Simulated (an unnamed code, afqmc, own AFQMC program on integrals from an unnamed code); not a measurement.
# Timings for CHGe: PBE, CCSDT(Q) and more

CHGe has 3 atoms, and is taken here as neutral and with spin multiplicity 2. A run at the CCSDT(Q)/cc-pVTZ level (87 basis functions) finished in 19 s in the unnamed code, on one NVIDIA H100 GPU and 2 threads of an AMD EPYC 7R13 (Zen 3).

Neighbour distances: Ge–C 1.78 Å, Ge–H 1.54 Å. Single points, run with the unnamed code.

| Method | Basis | Energy (hartree) | Correlation energy (hartree) | Wall time | Hardware | Notes |
| --- | --- | --- | --- | --- | --- | --- |
| PBE | cc-pVTZ (87 functions) | −2115.16892 | – | 4.3 s | 1 thread, AMD EPYC 7R13 (Zen 3) | unrestricted |
| r²SCAN | cc-pVTZ (87 functions) | −2115.49612 | – | 6.5 s | 1 thread, AMD EPYC 7R13 (Zen 3) | unrestricted |
| HF | cc-pVTZ (87 functions) | −2113.64133 | – | 13 s | 1 thread, AMD EPYC 7R13 (Zen 3) | unrestricted |
| B3LYP | cc-pVTZ (87 functions) | −2115.57663 | – | 3.6 s | 1 thread, AMD EPYC 7R13 (Zen 3) | unrestricted |
| PBE0 | cc-pVTZ (87 functions) | −2115.21142 | – | 3.6 s | 1 thread, AMD EPYC 7R13 (Zen 3) | unrestricted |
| ωB97M-V | cc-pVTZ (87 functions) | −2115.38916 | – | 16 s | 1 thread, AMD EPYC 7R13 (Zen 3) | unrestricted |
| B2PLYP | cc-pVTZ (87 functions) | −2115.08048 | – | 7.0 s | 1 thread, AMD EPYC 7R13 (Zen 3) | 15 frozen orbitals; unrestricted |
| RPA@PBE | cc-pVTZ (87 functions) | −2114.03374 | −0.44203 | 6.0 s | 1 thread, AMD EPYC 7R13 (Zen 3) | 15 frozen orbitals; unrestricted |
| CCSD(T) | cc-pVTZ (87 functions) | −2113.91124 | −0.28555 | 32 s | 1 thread, AMD EPYC 7R13 (Zen 3) | 15 frozen orbitals; restricted open-shell; also forces |
| CCSD(T) | def2-QZVPP (176 functions) | −2113.92829 | −0.29704 | 34 min | 1 thread, Arm Neoverse V2 | 15 frozen orbitals; restricted open-shell |
| CCSDT(Q) | cc-pVTZ (87 functions) | −2113.91432 | −0.28864 | 19 s | 1 × NVIDIA H100 + 2 threads, AMD EPYC 7R13 (Zen 3) | 15 frozen orbitals; restricted open-shell |
| CCSDTQ | cc-pVDZ (46 functions) | −2113.79607 | −0.24954 | 67 s | 1 × NVIDIA H100 + 2 threads, AMD EPYC 7R13 (Zen 3) | 15 frozen orbitals; restricted open-shell |

No ratio to PBE/cc-pVTZ is drawn for the higher levels, because of different hardware or settings or searches for a lower state. ⟨S²⟩ of the unrestricted determinant reaches 2.17, against 0.75 for a pure spin state. CCSDT(Q)/cc-pVTZ lies 3.08 millihartree below CCSD(T)/cc-pVTZ.

The geometry is the same as above. Single points, run with afqmc (an in-house AFQMC program). Settings: unrestricted; 9 correlated electrons; integrals made beforehand.

| Method | Basis | Energy (hartree) | Hardware | Notes |
| --- | --- | --- | --- | --- |
| AFQMC/HF | cc-pVDZ (46 functions) | −2113.78354 | 1 thread, Intel Xeon 6975P-C (Granite Rapids) | phaseless, with the HF trial state; statistical error 2.77 millihartree |
| AFQMC/HF | aug-cc-pVTZ (128 functions) | −2113.90403 | 1 × NVIDIA H100 + 2 threads, AMD EPYC 7R13 (Zen 3) | phaseless, with the HF trial state; statistical error 2.31 millihartree |

The CCSDT(Q)/cc-pVTZ run was launched with `dft run in.yaml --threads 2 --pin off --events-out ev --progress --plain --max-ram 24576MiB --backend cuda --devices 0, --max-vram 18GiB`.

Times are wall-clock times, each measured once on a shared host, where other jobs can slow it. Other jobs may have used the GPU too. The unnamed code was a development build of December 2026, and later builds may differ in speed. Unless noted, its times include a search for a lower state from other starts. The results hold for the settings shown, and need not be converged.
